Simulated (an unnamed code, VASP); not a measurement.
# LaRhI6 at 2 levels of theory: results, times and hardware

The system is a crystal of composition LaRhI6. A relaxation of cell and atoms at the r²SCAN+rVV10 level (8 atoms, 4×4×4 k mesh) needed 3.5 h in VASP, with 1 MPI rank on an Intel Xeon (Emerald Rapids).

Starting cell: 8 atoms, space group R-3m, edges of 7.972 Å, angles of 111.3°, 45.19 Å³ per atom. Relaxation of cell and atoms, computed with VASP 6.6.1. Settings: plane waves to 600 eV with PAW (I, La, Rh_pv); a 4×4×4 k mesh; no spin polarisation. r²SCAN+rVV10 took 3.5 h with 1 MPI rank on an Intel Xeon (Emerald Rapids). Result: relaxed volume 45.53 Å³/atom, gap 1.15 eV.

The time of r²SCAN+rVV10 includes a first step with PBE, which took 3.8 min.

Starting cell: 8 atoms, space group P1, edges of 8.007, 7.958 and 7.996 Å, angles of 111.3°, 111.7° and 110.7°, 45.52 Å³ per atom. Relaxation of cell and atoms, computed with the unnamed code. Settings: plane waves to 420 eV with PAW; a 4×4×4 k mesh; no spin polarisation. PBEsol result: relaxed volume 42.25 Å³/atom, gap 1.24 eV.

Each step of the r²SCAN+rVV10 run was launched with `mpirun -np 1 vasp_std > vasp.out`.

Times are wall-clock times, each measured once on a shared host, where other jobs can slow it. The unnamed code was a development build of December 2026. Gaps are read on the k mesh, which can miss the band edges. The results hold for the settings shown, and need not be converged.
